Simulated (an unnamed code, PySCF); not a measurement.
# CH11NSi3: results and run times by method

CH11NSi3 (SMILES C[SiH2][SiH](N)[SiH3]) has 16 atoms, and is taken here as neutral and with spin multiplicity 1. A run at the CCSD(T)/def2-SVP level (137 basis functions) finished in 26 s in the unnamed code, on 2 threads of an Arm Neoverse V2.

Neighbour distances include: Si–Si 2.35 to 2.36 Å, Si–N 1.75 Å, Si–C 1.89 Å, Si–H 1.50 Å. Single points, computed with the unnamed code. Each run used 2 threads of an Arm Neoverse V2.

| Method | Basis | Energy (hartree) | Correlation energy (hartree) | Wall time | Notes |
| --- | --- | --- | --- | --- | --- |
| MP2 | def2-TZVPP (342 functions) | −966.39514 | −0.77614 | 16 s | 17 frozen orbitals |
| CCSD(T) | def2-SVP (137 functions) | −965.92231 | −0.72674 | 26 s | 17 frozen orbitals |

No cost ratio is given, since the runs differ in settings.

Another geometry was used too. Neighbour distances include: Si–Si 2.31 to 2.32 Å, Si–N 1.74 Å, Si–C 1.90 Å, Si–H 1.47 to 1.49 Å. NMR calculation with field gradients, run with PySCF 2.14.0 (with in-house routines). Settings: pcSseg-1 (161 functions); density fitting; PBE0. Result: mean C shielding 196.9 ppm, mean H shielding 29.51 ppm, HOMO–LUMO gap 6.64 eV.

Another geometry was used too. Neighbour distances include: Si–Si 2.32 to 2.33 Å, Si–N 1.74 Å, Si–C 1.90 Å, Si–H 1.47 to 1.48 Å. Single point, run with the unnamed code. Settings: def2-SVP (137 functions); no search from other starts. r²SCAN-D4 took 3.9 s on 2 threads of an Arm Neoverse V2. Result: energy −967.48453 hartree, HOMO–LUMO gap 4.72 eV.

The CCSD(T)/def2-SVP run was launched with `dft run input.yaml --threads 2 --pin off --max-ram 5220MiB --events-out events.jsonl --progress --plain --runs-dir runs`.

Each time is the wall time of a single run on a host shared with other jobs, which makes it rough. The times of the unnamed code are those of a development build of December 2026. Unless noted, its times include a search for a lower state from other starts. The results hold for the settings shown, and need not be converged.
